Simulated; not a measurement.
Si3H6BrF at 3 levels of theory: results, times and hardware

Si3H6BrF (SMILES F[Si]([SiH3])([SiH3])Br) has 11 atoms, and is taken here as neutral and with spin multiplicity 1. A run at the CCSD(T)/def2-SVP level (130 basis functions) needed 14 s, on 2 threads of an Intel Xeon Platinum 8488C (Sapphire Rapids). Every run below took under a minute.

Neighbour distances: Si–Br 2.26 Å, Si–Si 2.36 Å, Si–F 1.64 Å, Si–H 1.49 Å. Single points, run with an electronic-structure code. Each run used 2 threads of an Intel Xeon Platinum 8488C (Sapphire Rapids).

Method   Basis                       Energy (hartree)  Correlation energy (hartree)  Wall time  Notes
MP2      def2-TZVPP (289 functions)  −3543.22594       −0.89317                      9.0 s      25 frozen orbitals
CCSD(T)  def2-SVP (130 functions)    −3542.35784       −0.78567                      14 s       25 frozen orbitals

No cost ratio is given, since the runs differ in settings.

Another geometry was used too. Neighbour distances: Si–Br 2.26 Å, Si–Si 2.33 Å, Si–F 1.63 Å, Si–H 1.46 Å. Single point, run with an electronic-structure code. Settings: def2-SVP (130 functions); no search from other starts. r²SCAN-D4 took 2.0 s on 2 threads of an Intel Xeon Platinum 8488C (Sapphire Rapids). Result: energy −3545.37956 hartree, HOMO–LUMO gap 5.10 eV.

The CCSD(T)/def2-SVP run was launched with:
    dft run input.yaml --threads 2 --pin off --max-ram 5220MiB --events-out events.jsonl --progress --plain --runs-dir runs

Times are wall-clock times, each measured once on a host shared with other jobs, which makes it rough. The program was a development build of December 2026, and later builds may differ in speed. Unless noted, its times include a search for a lower state from other starts. The results hold for the settings shown, and need not be converged.
